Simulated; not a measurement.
# The cost of calculations on Nb2O2

Nb2O2 has 4 atoms, and is taken here as neutral and with spin multiplicity 1. A run at the B3LYP-D4/def2-TZVP level (142 basis functions) took 1.8 s, on 4 threads of an Arm Neoverse V2, building on an earlier run. Every run below took under ten seconds.

Neighbour distances: Nb–Nb 2.15 Å, Nb–O 1.94 to 2.61 Å, O–O 1.43 Å. Single points, run with an electronic-structure code. Settings: def2-TZVP (142 functions); no search from other starts; core potential; started from an earlier run. Each run used 4 threads of an Arm Neoverse V2.
- PBE-D4 (also forces): 1.6 s; energy −264.25111 hartree, HOMO–LUMO gap 1.00 eV, dipole 3.70 D
- revPBE-D4: 1.3 s; energy −264.41422 hartree, HOMO–LUMO gap 1.02 eV
- r²SCAN-D4: 2.8 s; energy −264.30851 hartree, HOMO–LUMO gap 1.26 eV
- B3LYP-D4: 1.8 s; energy −264.35911 hartree, HOMO–LUMO gap 2.40 eV
- PBE0-D4: 1.5 s; energy −264.12999 hartree, HOMO–LUMO gap 2.72 eV

No ratio to PBE-D4 is drawn for r²SCAN-D4, B3LYP-D4 or PBE0-D4, since the runs differ in settings.

The B3LYP-D4 run was launched with `dft run in.yaml --threads 4 --pin off --events-out ev --progress --plain --max-ram 3916MiB`.

Times are wall-clock times, each measured once on a shared host, where other jobs can slow it. The program was a development build of December 2026, and later builds may differ in speed. Results belong to these settings; their convergence is not shown here.
